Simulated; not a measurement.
# What PBE and CCSD(T) cost for CoN2H4

CoN2H4 has 7 atoms, and is taken here as neutral and with spin multiplicity 4, which need not be its ground state. A run at the CCSD(T)/def2-TZVP level (131 basis functions) took 37 s, on 2 threads of an Intel Xeon 6975P-C (Granite Rapids), building on an earlier run. Every run below took under a minute.

Neighbour distances: Co–N 1.82 Å, N–H 1.01 Å. Single points, computed with an electronic-structure code. Settings: def2-TZVP (131 functions); unrestricted; no search from other starts; started from an earlier run. Each run used 2 threads of an Intel Xeon 6975P-C (Granite Rapids).

| Method | Energy (hartree) | Correlation energy (hartree) | Wall time | Notes |
| --- | --- | --- | --- | --- |
| BLYP-D4 | −1494.80601 | – | 3.1 s |  |
| PBE-D4 | −1494.38759 | – | 2.9 s |  |
| B97M-V | −1494.43121 | – | 13 s |  |
| r²SCAN-D4 | −1494.67950 | – | 6.0 s |  |
| HF | −1492.69207 | – | 2.2 s |  |
| B3LYP-D4 | −1494.80136 | – | 4.7 s |  |
| HSE06-D4 | −1494.38049 | – | 4.7 s |  |
| ωB97M-V | −1494.61852 | – | 16 s |  |
| B2PLYP | −1494.43889 | – | 5.5 s | 7 frozen orbitals |
| RPA@PBE | −1494.00461 | −1.44782 | 6.0 s | 7 frozen orbitals |
| CCSD(T) | −1493.64301 | −0.95092 | 37 s | 7 frozen orbitals |

No ratio to PBE-D4 is drawn for the higher levels, because of different settings or a start from an earlier run.

The CCSD(T) run was launched with `dft run in.yaml --threads 2 --pin off --events-out ev --progress --plain --max-ram 4352MiB`.

Each time is the wall time of a single run on a shared host, where other jobs can slow it. The program was a development build of December 2026, and later builds may differ in speed. The results hold for the settings shown, and need not be converged.
